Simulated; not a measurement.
# The cost of calculations on CH5BN

CH5BN has 8 atoms, and is taken here with a charge of −1 and with spin multiplicity 1. A run at the CCSD(T)/def2-TZVPPD level (196 basis functions) finished in 55 s, on 2 threads of an Arm Neoverse V1. Every run below took under a minute.

Neighbour distances: B–N 1.41 Å, B–C 1.59 Å, N–H 1.00 to 1.03 Å, C–H 1.10 to 1.12 Å. Single points, run with an electronic-structure code. Settings: def2-TZVPPD (196 functions). Hardware for each run: 2 threads of an Arm Neoverse V1.

| Method | Energy (hartree) | Correlation energy (hartree) | HOMO–LUMO gap (eV) | Wall time | Notes |
| --- | --- | --- | --- | --- | --- |
| PBE-D4 | −120.57669 | – | – | 2.3 s |  |
| r²SCAN-D4 | −120.66007 | – | – | 4.1 s |  |
| B3LYP-D4 | −120.75956 | – | – | 2.9 s |  |
| PBE0-D4 | −120.58614 | – | 2.77 | 2.7 s |  |
| ωB97M-V | −120.67165 | – | – | 9.5 s |  |
| CCSD(T) | −120.47139 | −0.57345 | – | 55 s | 3 frozen orbitals |

At the same numerical settings on the same kind of machine, r²SCAN-D4 took about 1.8 times as long as PBE-D4, ωB97M-V about 4.1 times and CCSD(T) about 24 times. The highest filled level lies above zero in at least one run, where the extra charge is then held only by the finite basis.

The CCSD(T) run was launched with `dft run in.yaml --threads 2 --pin off --events-out ev --progress --plain --max-ram 4352MiB`.

Each time is the wall time of a single run on a shared host, where other jobs can slow it. The program was a development build of December 2026, and later builds may differ in speed. Unless noted, its times include a search for a lower state from other starts. Results belong to these settings; their convergence is not shown here.
